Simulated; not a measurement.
# What PBE and CCSD(T) cost for BH3SO

BH3SO has 6 atoms, and is taken here as neutral and with spin multiplicity 1. A run at the CCSD(T)/def2-TZVPP level (146 basis functions) took 14 s, on 2 threads of an Arm Neoverse V1. Every run below took under a minute.

Neighbour distances include: S–O 1.79 Å, B–S 1.68 Å, S–H 1.33 Å, O–H 0.97 Å. Single points, run with an electronic-structure code. Settings: def2-TZVPP (146 functions). Hardware for each run: 2 threads of an Arm Neoverse V1.

| Method | Energy (hartree) | Correlation energy (hartree) | HOMO–LUMO gap (eV) | Wall time | Notes |
| --- | --- | --- | --- | --- | --- |
| PBE-D4 | −499.72201 | – | – | 1.2 s |  |
| r²SCAN-D4 | −499.92403 | – | – | 2.4 s |  |
| B3LYP-D4 | −500.03215 | – | – | 1.6 s |  |
| PBE0-D4 | −499.74525 | – | 4.10 | 1.4 s |  |
| ωB97M-V | −499.93028 | – | – | 5.0 s |  |
| CCSD(T) | −499.32614 | −0.60578 | – | 14 s | 7 frozen orbitals |

On like hardware and at like settings, r²SCAN-D4 took about 1.9 times as long as PBE-D4, ωB97M-V about 4.0 times and CCSD(T) about 11 times.

The CCSD(T) run was launched with `dft run in.yaml --threads 2 --pin off --events-out ev --progress --plain --max-ram 4352MiB`.

Each time is the wall time of a single run on a shared host, where other jobs can slow it. The times of the program are those of a development build of December 2026. Unless noted, its times include a search for a lower state from other starts. The results hold for the settings shown, and need not be converged.
